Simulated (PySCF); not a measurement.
# What KT2 and PBE0 cost for C5H8F3OP

C5H8F3OP (SMILES C=CCP(C)(=O)C(F)(F)F) has 18 atoms, and is taken here as neutral and with spin multiplicity 1. An NMR calculation at the PBE0/pcSseg-1 level (217 basis functions) needed 42 s in PySCF, on 1 thread of an Arm Neoverse V2. Every run below took under a minute.

Neighbour distances include: P–O 1.49 Å, C–P 1.80 to 1.89 Å, C–F 1.33 to 1.34 Å, C–C 1.33 to 1.49 Å. NMR calculations, computed with PySCF 2.14.0 (with in-house routines). Settings: pcSseg-1 (217 functions); density fitting. Each run used 1 thread of an Arm Neoverse V2.
- KT2: 55 s; mean C shielding 98.5 ppm, mean H shielding 27.91 ppm, HOMO–LUMO gap 5.09 eV
- PBE0 (continuum solvent, tetrahydrofuran): 42 s; mean C shielding 96.1 ppm, mean H shielding 27.75 ppm, HOMO–LUMO gap 7.41 eV

No ratio is drawn from the two times, since the runs differ in settings.

Times are wall-clock times, each measured once on a host shared with other jobs, which makes it rough. The results hold for the settings shown, and need not be converged.
